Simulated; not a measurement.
# How long does CCSD(T) take for Li3Cl2?

Li3Cl2 has 5 atoms, and is taken here with a charge of +1 and with spin multiplicity 1. A run at the CCSD(T)/def2-TZVPP level (141 basis functions) took 7.5 s, on 4 threads of an Arm Neoverse V1, building on an earlier run. Every run below took under ten seconds.

Neighbour distances: Li–Cl 2.17 to 2.18 Å, Li–Li 3.05 to 3.19 Å. Single points, computed with an electronic-structure code. Each one ran with 4 threads of an Arm Neoverse V1.
- PBE-D4 (def2-TZVP, 116 functions; no search from other starts; started from an earlier run): 0.75 s; energy −942.53784 hartree, HOMO–LUMO gap 3.30 eV
- r²SCAN-D4 (def2-TZVP, 116 functions; no search from other starts; started from an earlier run): 1.6 s; energy −942.91270 hartree, HOMO–LUMO gap 4.32 eV
- PBE0-D4 (def2-TZVP, 116 functions): 0.85 s; energy −942.62647 hartree, HOMO–LUMO gap 5.25 eV
- CCSD(T) (def2-TZVPP, 141 functions; 10 frozen orbitals; no search from other starts; started from an earlier run): 7.5 s; energy −941.96715 hartree, correlation energy −0.56209 hartree

No ratio to PBE-D4/def2-TZVP is drawn for r²SCAN-D4/def2-TZVP, PBE0-D4/def2-TZVP or CCSD(T)/def2-TZVPP, because of different settings or a start from an earlier run.

The CCSD(T)/def2-TZVPP run was launched with `dft run in.yaml --threads 4 --pin off --events-out ev --progress --plain --max-ram 3916MiB`.

Times are wall-clock times, each measured once on a host shared with other jobs, which makes it rough. The times of the program are those of a development build of December 2026. Unless noted, its times include a search for a lower state from other starts. Results belong to these settings; their convergence is not shown here.
